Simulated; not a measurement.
Timings for AlBH3Se: PBE, CCSD(T) and more

AlBH3Se has 6 atoms, and is taken here with a charge of −1 and with spin multiplicity 1. A run at the CCSD(T)/def2-TZVPPD level (193 basis functions) took 76 s, on 2 threads of an Arm Neoverse V2. Every run below took under five minutes.

Neighbour distances include: Al–Se 2.65 Å, B–Se 2.14 Å, Al–B 1.96 Å, Se–H 1.50 Å. Single points, run with an electronic-structure code. Settings: def2-TZVPPD (193 functions). Each run used 2 threads of an Arm Neoverse V2.

Method     Energy (hartree)  Correlation energy (hartree)  HOMO–LUMO gap (eV)  Wall time  Notes
PBE-D4     −2670.10228       –                             –                   2.9 s
r²SCAN-D4  −2670.57989       –                             –                   6.0 s
B3LYP-D4   −2670.70783       –                             –                   4.6 s
PBE0-D4    −2670.20230       –                             2.76                4.0 s
ωB97M-V    −2670.45457       –                             –                   16 s
CCSD(T)    −2668.69336       −0.54647                      –                   76 s       15 frozen orbitals

With matching settings and hardware, r²SCAN-D4 took about 2.1 times as long as PBE-D4, ωB97M-V about 5.3 times and CCSD(T) about 26 times. The highest filled level lies above zero in at least one run, where the extra charge is then held only by the finite basis.

The CCSD(T) run was launched with:
    dft run in.yaml --threads 2 --pin off --events-out ev --progress --plain --max-ram 4352MiB

Times are wall-clock times, each measured once on a shared host, where other jobs can slow it. The times of the program are those of a development build of December 2026. Unless noted, its times include a search for a lower state from other starts. Results belong to these settings; their convergence is not shown here.
